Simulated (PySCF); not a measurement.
# C2H6Hf at 2 levels of theory: results, times and hardware

C2H6Hf has 9 atoms, and is taken here with a charge of +2 and with spin multiplicity 1. A run at the B3LYP level (90 basis functions) took 2.8 s in PySCF, on 2 threads of an AMD EPYC 9R45 (Zen 5), building on an earlier run. Every run below took under ten seconds.

Neighbour distances: Hf–C 2.07 Å, C–H 1.11 to 1.12 Å. Single points with forces, run with PySCF 2.14.0. Settings: Hf def2-SVP with ECP60, C def2-SVP, H def2-SVP (90 functions); density fitting; started from an earlier run. Each one ran with 2 threads of an AMD EPYC 9R45 (Zen 5).
- revPBE: 3.2 s; energy −127.01800 hartree, HOMO–LUMO gap 2.69 eV
- B3LYP: 2.8 s; energy −126.99691 hartree, HOMO–LUMO gap 4.12 eV

No cost ratio is given, because of a start from an earlier run.

The B3LYP run was launched with `OMP_NUM_THREADS=2 python run.py`.

Times are wall-clock times, each measured once on a host shared with other jobs, which makes it rough. The results hold for the settings shown, and need not be converged.
